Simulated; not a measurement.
# GaSiH2O at 4 levels of theory: results, times and hardware

GaSiH2O (SMILES [OH+]1[SiH-][Ga]1) has 5 atoms, and is taken here as neutral and with spin multiplicity 2. A run at the CCSD(T)/def2-SVP level (74 basis functions) needed 6.9 s, on 1 thread of an Intel Xeon 6975P-C (Granite Rapids). Every run below took under ten seconds.

Neighbour distances include: Ga–Si 2.59 Å, Ga–O 2.24 Å, Si–O 1.83 Å, Si–H 1.55 Å. Single points, run with an electronic-structure code. Settings: unrestricted. Each one ran with 1 thread of an Intel Xeon 6975P-C (Granite Rapids).

| Method | Basis | Energy (hartree) | Correlation energy (hartree) | Dipole (D) | Wall time | Notes |
| --- | --- | --- | --- | --- | --- | --- |
| PBE0 | def2-TZVPD (155 functions) | −2290.34303 | – | 2.00 | 6.6 s | also forces |
| MP2 | def2-TZVPP (149 functions) | −2288.78261 | −0.54454 | – | 6.3 s | 15 frozen orbitals |
| CCSD(T) | def2-SVP (74 functions) | −2288.28633 | −0.49675 | – | 6.9 s | 15 frozen orbitals |

No ratio to PBE0/def2-TZVPD is drawn for MP2/def2-TZVPP or CCSD(T)/def2-SVP, since the runs differ in settings.

Another geometry was used too. Neighbour distances include: Ga–Si 2.53 Å, Ga–O 1.94 Å, Si–O 2.09 Å, Si–H 1.50 Å. Single point, run with an electronic-structure code. Settings: def2-SVP (74 functions); unrestricted; no search from other starts. r²SCAN-D4 took 2.2 s on 1 thread of an Intel Xeon 6975P-C (Granite Rapids). Result: energy −2290.26558 hartree.

The CCSD(T)/def2-SVP run was launched with `dft run input.yaml --threads 1 --pin off --max-ram 2610MiB --events-out events.jsonl --progress --plain --runs-dir runs`.

Times are wall-clock times, each measured once on a shared host, where other jobs can slow it. The program was a development build of December 2026, and later builds may differ in speed. Unless noted, its times include a search for a lower state from other starts. The results hold for the settings shown, and need not be converged.
